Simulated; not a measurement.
# Timings for CH5MgSb: BLYP and B3LYP

CH5MgSb (SMILES [CH3][Mg][SbH2]) has 8 atoms, and is taken here as neutral and with spin multiplicity 1. A geometry optimisation at the B3LYP/def2-SVP level (83 basis functions) took 58 s, on 1 thread of an Arm Neoverse N1.

Neighbour distances at the start: Mg–Sb 2.64 Å, Mg–C 2.12 Å, Sb–H 1.73 Å, C–H 1.09 to 1.10 Å. Geometry optimisations, run with an electronic-structure code. Settings: def2-SVP (83 functions); core potential.
- BLYP-D4: 28 s on 1 thread of an Arm Neoverse V1; energy −481.26330 hartree, dipole 0.97 D
- B3LYP: 58 s on 1 thread of an Arm Neoverse N1; energy −481.44284 hartree, dipole 1.01 D

No ratio is drawn from the two times, since the runs differ in hardware.

The B3LYP run was launched with `dft run input.yaml --threads 1 --pin off --max-ram 2048MiB --backend cpu --events-out ev --progress --plain --runs-dir out`.

Each time is the wall time of a single run on a host shared with other jobs, which makes it rough. The times of the program are those of a development build of December 2026. Unless noted, its times include a search for a lower state from other starts. Results belong to these settings; their convergence is not shown here.
